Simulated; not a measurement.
# The cost of calculations on CH8OSi

CH8OSi has 11 atoms, and is taken here as neutral and with spin multiplicity 1. A run at the CCSD(T)/def2-TZVPP level (216 basis functions) finished in 30 s, on 4 threads of an Arm Neoverse V2. Every run below took under a minute.

Neighbour distances: Si–O 1.65 Å, Si–H 1.48 to 1.49 Å, O–H 0.96 Å, C–H 1.09 Å. No bond of normal length joins SiH4O and CH4, which come within 2.83 Å. The geometry need not be a minimum. Single points, computed with an electronic-structure code. Each run used 4 threads of an Arm Neoverse V2.

| Method | Basis | Energy (hartree) | Correlation energy (hartree) | HOMO–LUMO gap (eV) | Wall time | Notes |
| --- | --- | --- | --- | --- | --- | --- |
| LDA | def2-TZVPP (216 functions) | −405.57485 | – | – | 0.60 s |  |
| PBE-D4 | def2-TZVPP (216 functions) | −407.42570 | – | – | 0.85 s |  |
| B97M-V | def2-TZVPP (216 functions) | −407.63083 | – | – | 3.9 s |  |
| r²SCAN-D4 | def2-TZVPP (216 functions) | −407.63401 | – | – | 1.8 s |  |
| HF | STO-3G (27 functions) | −401.48837 | – | – | 0.10 s |  |
| B3LYP-D4 | def2-TZVPP (216 functions) | −407.77243 | – | – | 1.1 s |  |
| PBE0-D4 | def2-TZVPP (216 functions) | −407.46926 | – | 8.80 | 1.1 s |  |
| ωB97M-V | def2-TZVPP (216 functions) | −407.63669 | – | – | 3.9 s |  |
| PBE-QIDH | def2-TZVPP (216 functions) | −407.37041 | – | – | 2.1 s | 7 frozen orbitals |
| MP2 | def2-QZVPP (424 functions) | −407.05754 | −0.61789 | – | 8.0 s | 7 frozen orbitals |
| RPA@PBE | def2-TZVPP (216 functions) | −407.38928 | −1.00326 | – | 2.1 s | 7 frozen orbitals |
| CCSD(T) | def2-TZVPP (216 functions) | −407.06325 | −0.63930 | – | 30 s | 7 frozen orbitals |

At the same numerical settings on the same kind of machine, PBE-QIDH/def2-TZVPP took about 0.54 times as long as B97M-V/def2-TZVPP, RPA@PBE/def2-TZVPP about 0.55 times and CCSD(T)/def2-TZVPP about 7.7 times. A ratio under one can come from fewer iterations or a quieter host. No ratio to B97M-V/def2-TZVPP is drawn for MP2/def2-QZVPP, since the runs differ in settings.

The CCSD(T)/def2-TZVPP run was launched with `dft run in.yaml --threads 4 --pin off --events-out ev --progress --plain --max-ram 9574MiB`.

Times are wall-clock times, each measured once on a host shared with other jobs, which makes it rough. The times of the program are those of a development build of December 2026. Unless noted, its times include a search for a lower state from other starts. The results hold for the settings shown, and need not be converged.
